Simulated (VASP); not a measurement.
# Timings for PoO: PBE, r²SCAN and more

The system is a crystal of composition PoO. A run at the r²SCAN level (4 atoms, 10×10×6 k mesh) finished in 7.0 min in VASP, with 1 MPI rank on an Intel Xeon Platinum 8559C (Emerald Rapids). Every run below took under ten minutes.

Cell: 4 atoms, space group P4_2/mmc, edges of 3.776, 3.776 and 5.851 Å, angles of 90°, 20.86 Å³ per atom. Single points with forces and stress, run with VASP 6.6.1. Settings: a 10×10×6 k mesh; no spin polarisation.
- LDA (plane waves to 600 eV with PAW (O, Po_d)): 3.6 min with 1 MPI rank on an Intel Xeon Platinum 8488C (Sapphire Rapids); no gap, pressure −6.1 GPa
- PBE (plane waves to 600 eV with PAW (O, Po_d)): 3.7 min with 1 MPI rank on an Intel Xeon Platinum 8488C (Sapphire Rapids); no gap, pressure −0.3 GPa
- r²SCAN (plane waves to 660 eV with PAW (O, Po_d); also fields on a grid): 7.0 min with 1 MPI rank on an Intel Xeon Platinum 8559C (Emerald Rapids); no gap, pressure −2.4 GPa

No ratio to PBE is drawn for r²SCAN, since the runs differ in hardware and settings. The time of r²SCAN includes a first step with PBE, which took 2.2 min.

Each step of the r²SCAN run was launched with `mpirun -np 1 vasp_std > vasp.out`.

Times are wall-clock times, each measured once on a host shared with other jobs, which makes it rough. The results hold for the settings shown, and need not be converged.
